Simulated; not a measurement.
# What PBE and CCSD(T) cost for MgBH

MgBH has 3 atoms, and is taken here as neutral and with spin multiplicity 5, which need not be its ground state. A run at the CCSD(T)/def2-QZVPP level (150 basis functions) finished in 9.0 s, on 4 threads of an Intel Xeon Platinum 8259CL (Cascade Lake).

Neighbour distances: Mg–B 2.23 Å, B–H 1.20 Å. Single points, computed with an electronic-structure code. Settings: def2-QZVPP (150 functions); unrestricted.

| Method | Energy (hartree) | Correlation energy (hartree) | Wall time | Hardware | Notes |
| --- | --- | --- | --- | --- | --- |
| BLYP | −225.29006 | – | 3.5 s | 1 thread, Intel Xeon Platinum 8259CL (Cascade Lake) |  |
| PBE | −225.13807 | – | 3.0 s | 1 thread, Intel Xeon Platinum 8259CL (Cascade Lake) |  |
| B97M-V | −225.26762 | – | 9.5 s | 1 thread, Intel Xeon Platinum 8259CL (Cascade Lake) |  |
| r²SCAN | −225.27459 | – | 5.5 s | 1 thread, Intel Xeon Platinum 8259CL (Cascade Lake) |  |
| HF | −224.71711 | – | 2.6 s | 1 thread, Intel Xeon Platinum 8259CL (Cascade Lake) |  |
| B3LYP | −225.32355 | – | 4.5 s | 1 thread, Intel Xeon Platinum 8259CL (Cascade Lake) |  |
| PBE0 | −225.16463 | – | 3.9 s | 1 thread, Intel Xeon Platinum 8259CL (Cascade Lake) |  |
| ωB97M-V | −225.26021 | – | 9.5 s | 1 thread, Intel Xeon Platinum 8259CL (Cascade Lake) |  |
| B2PLYP | −225.15506 | – | 6.5 s | 1 thread, Intel Xeon Platinum 8259CL (Cascade Lake) | 6 frozen orbitals |
| CCSD(T) | −224.81130 | −0.09419 | 9.0 s | 4 threads, Intel Xeon Platinum 8259CL (Cascade Lake) | 6 frozen orbitals |

No ratio to PBE is drawn for the higher levels, because of different hardware or searches for a lower state.

The CCSD(T) run was launched with `dft run in.yaml --threads 4 --pin off --events-out ev --progress --plain --max-ram 9574MiB`.

Each time is the wall time of a single run on a shared host, where other jobs can slow it. The program was a development build of December 2026, and later builds may differ in speed. Unless noted, its times include a search for a lower state from other starts. The results hold for the settings shown, and need not be converged.
